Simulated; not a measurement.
# Timings for In2Sb2: PBE, PBE0 and more

In2Sb2 has 4 atoms, and is taken here with a charge of −1 and with spin multiplicity 2. A run at the PBE0-D4/def2-TZVPD level (224 basis functions) took 13 s, on 4 threads of an Intel Xeon 6975P-C (Granite Rapids). Every run below took under a minute.

Neighbour distances: In–Sb 2.81 to 2.82 Å. Single points, computed with an electronic-structure code. Settings: def2-TZVPD (224 functions); unrestricted; no search from other starts; core potential. Hardware for each run: 4 threads of an Intel Xeon 6975P-C (Granite Rapids).

| Method | Energy (hartree) | Wall time | Notes |
| --- | --- | --- | --- |
| PBE-D4 | −860.96993 | 3.3 s | started from an earlier run |
| r²SCAN-D4 | −861.28546 | 18 s | started from an earlier run |
| PBE0-D4 | −860.97416 | 13 s |  |

No ratio to PBE-D4 is drawn for r²SCAN-D4 or PBE0-D4, because of different settings or a start from an earlier run.

The PBE0-D4 run was launched with `dft run in.yaml --threads 4 --pin off --events-out ev --progress --plain --max-ram 4787MiB`.

Times are wall-clock times, each measured once on a host shared with other jobs, which makes it rough. The times of the program are those of a development build of December 2026. The results hold for the settings shown, and need not be converged.
